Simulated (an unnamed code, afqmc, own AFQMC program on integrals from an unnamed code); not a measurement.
# AFQMC/HF for CHf

CHf has 2 atoms, and is taken here as neutral and with spin multiplicity 5, which need not be its ground state.

Neighbour distances: Hf–C 1.80 Å. Single points, run with the unnamed code. Settings: core potential.

| Method | Basis | Energy (hartree) | Correlation energy (hartree) | Wall time | Hardware | Notes |
| --- | --- | --- | --- | --- | --- | --- |
| LDA | def2-SVP (46 functions) | −85.29002 | – | 6.0 s | 1 thread, AMD EPYC 7R13 (Zen 3) | unrestricted |
| PBE | def2-SVP (46 functions) | −85.74960 | – | 12 s | 1 thread, AMD EPYC 7R13 (Zen 3) | unrestricted |
| r²SCAN | def2-SVP (46 functions) | −85.77927 | – | 30 s | 1 thread, AMD EPYC 7R13 (Zen 3) | unrestricted |
| HF | def2-SVP (46 functions) | −85.04549 | – | 1.9 s | 1 thread, AMD EPYC 7R13 (Zen 3) | unrestricted |
| B3LYP | def2-SVP (46 functions) | −85.79087 | – | 6.0 s | 1 thread, AMD EPYC 7R13 (Zen 3) | unrestricted |
| PBE0 | def2-SVP (46 functions) | −85.71588 | – | 4.6 s | 1 thread, AMD EPYC 7R13 (Zen 3) | unrestricted |
| ωB97M-V | def2-SVP (46 functions) | −85.66723 | – | 31 s | 1 thread, AMD EPYC 7R13 (Zen 3) | unrestricted |
| B2PLYP | def2-SVP (46 functions) | −85.55417 | – | 11 s | 1 thread, AMD EPYC 7R13 (Zen 3) | 5 frozen orbitals; unrestricted |
| RPA@PBE | def2-SVP (46 functions) | −85.30391 | −0.27991 | 16 s | 1 thread, AMD EPYC 7R13 (Zen 3) | 5 frozen orbitals; unrestricted |
| CCSD(T) | def2-SVP (46 functions) | −85.21197 | −0.16648 | 11 s | 1 thread, AMD EPYC 7R13 (Zen 3) | 5 frozen orbitals; unrestricted |
| CCSD(T) | def2-QZVPP (138 functions) | −85.31736 | −0.20758 | 69 s | 1 × NVIDIA H100 + 1 thread, AMD EPYC 7R13 (Zen 3) | 5 frozen orbitals; unrestricted |
| CCSDT(Q) | def2-SVP (46 functions) | −85.21370 | −0.16822 | 34 s | 1 thread, AMD EPYC 7R13 (Zen 3) | 5 frozen orbitals; unrestricted |
| CCSDTQ | def2-SVP (46 functions) | −85.21149 | −0.17221 | 2.7 min | 1 × NVIDIA H100 + 2 threads, AMD EPYC 7R13 (Zen 3) | 5 frozen orbitals; restricted open-shell |

No ratio to PBE/def2-SVP is drawn for the higher levels, because of different hardware or settings or searches for a lower state. CCSDT(Q)/def2-SVP lies 1.73 millihartree below CCSD(T)/def2-SVP.

The geometry is the same as above. Single point, run with afqmc (an in-house AFQMC program). Settings: def2-TZVPP (87 functions); unrestricted; 8 correlated electrons; integrals made beforehand. AFQMC/HF (phaseless, with the HF trial state; statistical error 0.82 millihartree) result: energy −85.29691 hartree.

The AFQMC/HF/def2-TZVPP run was launched with `afqmc ham --method phaseless --trial hf --walkers 1000 --populations 20 --least-time 40 --time-step 0.005 --steps-per-block 20 --equilibration-blocks 160 --max-blocks 4000 --target-error 0.0008500000000000001 --factor-cut 1e-05 --start spin_pure --seed 1596 --taylor-order 6`.

Each time is the wall time of a single run on a shared host, where other jobs can slow it. Other jobs may have used the GPU too. The times of the unnamed code are those of a development build of December 2026. Unless noted, its times include a search for a lower state from other starts. Results belong to these settings; their convergence is not shown here.
